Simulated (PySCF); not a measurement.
# How long does B97-2 take for C6H10O?

C6H10O (SMILES CC1C(C)C1C=O) has 17 atoms, and is taken here as neutral and with spin multiplicity 1. An NMR calculation at the B97-2/pcSseg-1 level (169 basis functions) finished in 35 s in PySCF, on 1 thread of an Arm Neoverse N1.

Neighbour distances: C–O 1.21 Å, C–C 1.46 to 1.53 Å, C–H 1.08 to 1.11 Å. NMR calculation, run with PySCF 2.14.0 (with in-house routines). Settings: pcSseg-1 (169 functions); density fitting; continuum solvent, water. B97-2 took 35 s on 1 thread of an Arm Neoverse N1. Result: mean C shielding 128.4 ppm, mean H shielding 29.44 ppm, HOMO–LUMO gap 6.38 eV.

Another geometry was used too. Neighbour distances: C–O 1.20 Å, C–C 1.47 to 1.52 Å, C–H 1.09 to 1.11 Å. NMR calculation, run with PySCF 2.14.0 (with in-house routines). Settings: pcSseg-1 (169 functions); density fitting; continuum solvent, chloroform. PBE took 30 s on 1 thread of an Arm Neoverse N1. Result: mean C shielding 122.5 ppm, mean H shielding 29.27 ppm, HOMO–LUMO gap 4.01 eV.

Times are wall-clock times, each measured once on a host shared with other jobs, which makes it rough. The results hold for the settings shown, and need not be converged.
